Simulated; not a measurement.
Ga63PO96: results and run times by method

The system is a supercell of composition Ga63PO96 with a charge of +2 per cell. A run at the HSE06 level (160 atoms, 1×1×1 k mesh) needed 92 s, on one NVIDIA H100 GPU and 4 threads of an AMD EPYC 7R13 (Zen 3), building on an earlier run. Every run below took under five minutes.

Cell: 160 atoms, edges of 12.456, 12.333 and 11.754 Å, angles of 90°, 103.7° and 90°, 10.96 Å³ per atom. Single points with forces, run with an electronic-structure code. Settings: no spin polarisation. Each one ran with one NVIDIA H100 GPU and 4 threads of an AMD EPYC 7R13 (Zen 3).

Method  Basis                         k mesh         Gap (eV)  Largest force (eV/Å)  Wall time  Notes
PBE     PAW (an earlier set), 420 eV  2×2×2 shifted  2.52      0.042                 48 s       started from an earlier run; also populations and analysis of states
r²SCAN  PAW (an earlier set), 500 eV  1×1×1          2.51      0.232                 26 s
HSE06   PAW (an earlier set), 420 eV  1×1×1          3.66      0.393                 92 s       started from an earlier run; also populations and analysis of states

No ratio to PBE is drawn for r²SCAN or HSE06, since the runs differ in settings. A busy host probably lengthened the run of r²SCAN.

Times are wall-clock times, each measured once on a host shared with other jobs, which makes it rough. Other jobs may have used the GPU too. The times of the program are those of a development build of December 2026. Gaps lie between the cell's highest filled and lowest empty level on the k mesh. The results hold for the settings shown, and need not be converged.
